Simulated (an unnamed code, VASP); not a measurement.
What HSE06 cost for Cd32O31

The system is a supercell of composition Cd32O31 with a charge of +2 per cell. A run at the HSE06 level (63 atoms, 1×1×1 shifted k mesh) needed 31 s in the unnamed code, on one NVIDIA GB300 GPU and 8 threads of an Arm Neoverse V2.

Cell: 63 atoms, edges of 9.381 Å, angles of 90°, 13.10 Å³ per atom. Single point with forces, populations and analysis of states, computed with the unnamed code. Settings: plane waves to 420 eV with PAW; a 1×1×1 shifted k mesh; no spin polarisation; symmetry off. HSE06 took 31 s on one NVIDIA GB300 GPU and 8 threads of an Arm Neoverse V2. Result: gap 1.97 eV, largest force 0.157 eV/Å.

The cell is the same as above. Single point with forces and stress, run with VASP 6.6.1. Settings: plane waves to 520 eV with PAW (Cd, O); a 1×1×1 shifted k mesh; no spin polarisation; symmetry off; PBEsol with 1 MPI rank on a virtual AMD Turin. Result: largest force 0.063 eV/Å.

A busy host probably lengthened the run of PBEsol.

The HSE06 run was launched with:
    dft run in.yaml --threads 8 --pin off --max-ram 118750MiB --runs-dir r --events-out ev --progress --plain --backend cuda --devices 0,

Times are wall-clock times, each measured once on a shared host, where other jobs can slow it. Other jobs may have used the GPU too. The unnamed code was a development build of December 2026, and later builds may differ in speed. Gaps lie between the cell's highest filled and lowest empty level on the k mesh. The results hold for the settings shown, and need not be converged.
